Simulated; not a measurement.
# YB63N63: results and run times by method

The system is a supercell of composition YB63N63. A run at the HSE06 level (127 atoms, 1×1×1 shifted k mesh) took 38 s, on one NVIDIA H100 GPU and 4 threads of an AMD EPYC 7R13 (Zen 3). Every run below took under a minute.

Cell: 127 atoms, edges of 9.953, 9.953 and 12.991 Å, angles of 90°, 90° and 120°, 8.78 Å³ per atom. Single points with forces, run with an electronic-structure code. Settings: a 1×1×1 shifted k mesh; spin-polarised; total moment held. Hardware for each run: one NVIDIA H100 GPU and 4 threads of an AMD EPYC 7R13 (Zen 3).

| Method | Basis | Gap (eV) | Largest force (eV/Å) | Net moment (μB) | Wall time |
| --- | --- | --- | --- | --- | --- |
| r²SCAN | PAW (an earlier set), 500 eV | 0.86 | 0.225 | 1.00 | 7.4 s |
| HSE06 | PAW (an earlier set), 420 eV | 1.27 | 0.305 | 1.00 | 38 s |

No ratio is drawn from the two times, since the runs differ in settings.

Each time is the wall time of a single run on a shared host, where other jobs can slow it. Other jobs may have used the GPU too. The program was a development build of December 2026, and later builds may differ in speed. With spin, its times can include a search for a lower state. Gaps lie between the cell's highest filled and lowest empty level on the k mesh. The 1×1×1 mesh is coarse, and a denser one would cost more. The results hold for the settings shown, and need not be converged.
